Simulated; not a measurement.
# What PBE and CCSD(T) cost for C2Ge2

C2Ge2 has 4 atoms, and is taken here with a charge of +1 and with spin multiplicity 2. A run at the CCSD(T)/def2-SVP level (92 basis functions) finished in 13 s, on 4 threads of an Arm Neoverse V1, building on an earlier run. Every run below took under a minute.

Neighbour distances: Ge–C 1.94 to 2.16 Å, C–C 1.33 Å. Single points, computed with an electronic-structure code. Settings: unrestricted; no search from other starts; started from an earlier run. Each run used 4 threads of an Arm Neoverse V1.

| Method | Basis | Energy (hartree) | Correlation energy (hartree) | Wall time | Notes |
| --- | --- | --- | --- | --- | --- |
| BLYP-D4 | def2-TZVP (158 functions) | −4229.95423 | – | 2.6 s |  |
| PBE-D4 | def2-TZVP (158 functions) | −4229.11581 | – | 2.5 s | also forces |
| r²SCAN-D4 | def2-TZVP (158 functions) | −4229.75598 | – | 6.5 s |  |
| PBE0-D4 | def2-TZVP (158 functions) | −4229.20968 | – | 3.4 s |  |
| ωB97M-V | def2-TZVP (158 functions) | −4229.58419 | – | 13 s |  |
| CCSD(T) | def2-SVP (92 functions) | −4226.14408 | −0.65970 | 13 s | 20 frozen orbitals |

No ratio to PBE-D4/def2-TZVP is drawn for the higher levels, since the runs differ in settings.

The CCSD(T)/def2-SVP run was launched with `dft run in.yaml --threads 4 --pin off --events-out ev --progress --plain --max-ram 3916MiB`.

Times are wall-clock times, each measured once on a shared host, where other jobs can slow it. The program was a development build of December 2026, and later builds may differ in speed. Results belong to these settings; their convergence is not shown here.
